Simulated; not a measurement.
# C2H3Mg: results and run times by method

C2H3Mg (SMILES C=[C][MgH]) has 6 atoms, and is taken here as neutral and with spin multiplicity 2. A run at the CCSD(T)/def2-TZVP level (112 basis functions) finished in 57 s, on 1 thread of an Arm Neoverse V1. Every run below took under a minute.

Neighbour distances: Mg–C 2.02 Å, C–C 1.32 Å, Mg–H 1.69 Å, C–H 1.10 Å. Single points, computed with an electronic-structure code. Settings: unrestricted. Each run used 1 thread of an Arm Neoverse V1.

| Method | Basis | Energy (hartree) | Correlation energy (hartree) | Dipole (D) | Wall time | Notes |
| --- | --- | --- | --- | --- | --- | --- |
| PBE0 | def2-TZVPD (136 functions) | −277.80292 | – | 0.29 | 6.6 s | also forces |
| CCSD(T) | def2-TZVP (112 functions) | −277.56482 | −0.53483 | – | 57 s | 3 frozen orbitals |

No ratio is drawn from the two times, since the runs differ in settings. ⟨S²⟩ of the unrestricted determinant reaches 0.92, against 0.75 for a pure spin state.

Another geometry was used too. Neighbour distances: Mg–C 2.06 Å, C–C 1.30 Å, Mg–H 1.65 Å, C–H 1.09 to 1.10 Å. Single point, computed with an electronic-structure code. Settings: def2-SVP (61 functions); unrestricted; no search from other starts. r²SCAN-D4 took 3.3 s on 1 thread of an Arm Neoverse V1. Result: energy −277.75479 hartree.

The CCSD(T)/def2-TZVP run was launched with `dft run input.yaml --threads 1 --pin off --max-ram 2610MiB --events-out events.jsonl --progress --plain --runs-dir runs`.

Each time is the wall time of a single run on a shared host, where other jobs can slow it. The program was a development build of December 2026, and later builds may differ in speed. Unless noted, its times include a search for a lower state from other starts. The results hold for the settings shown, and need not be converged.
